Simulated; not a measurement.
# How long does PBE0 take for C8H7Cl3O2RuSi?

C8H7Cl3O2RuSi has 22 atoms, and is taken here with a charge of −1 and with spin multiplicity 2. A run at the PBE0-D4/def2-SVP level (278 basis functions) took 86 s, on 4 threads of an Arm Neoverse V2. Every run below took under five minutes.

Neighbour distances include: Ru–Si 2.33 Å, Ru–C 1.87 to 2.28 Å, Si–Cl 2.08 to 2.09 Å, C–O 1.14 to 1.15 Å. Single points, computed with an electronic-structure code. Settings: def2-SVP (278 functions); unrestricted; no search from other starts; core potential. Each run used 4 threads of an Arm Neoverse V2.
- PBE-D4 (started from an earlier run): 35 s; energy −2222.75773 hartree
- r²SCAN-D4 (started from an earlier run): 2.4 min; energy −2223.64234 hartree
- PBE0-D4: 86 s; energy −2222.85957 hartree

No ratio to PBE-D4 is drawn for r²SCAN-D4 or PBE0-D4, because of different settings or a start from an earlier run. The highest filled level lies above zero in at least one run, where the extra charge is then held only by the finite basis.

The PBE0-D4 run was launched with `dft run in.yaml --threads 4 --pin off --events-out ev --progress --plain --max-ram 6963MiB`.

Each time is the wall time of a single run on a shared host, where other jobs can slow it. The times of the program are those of a development build of December 2026. Results belong to these settings; their convergence is not shown here.
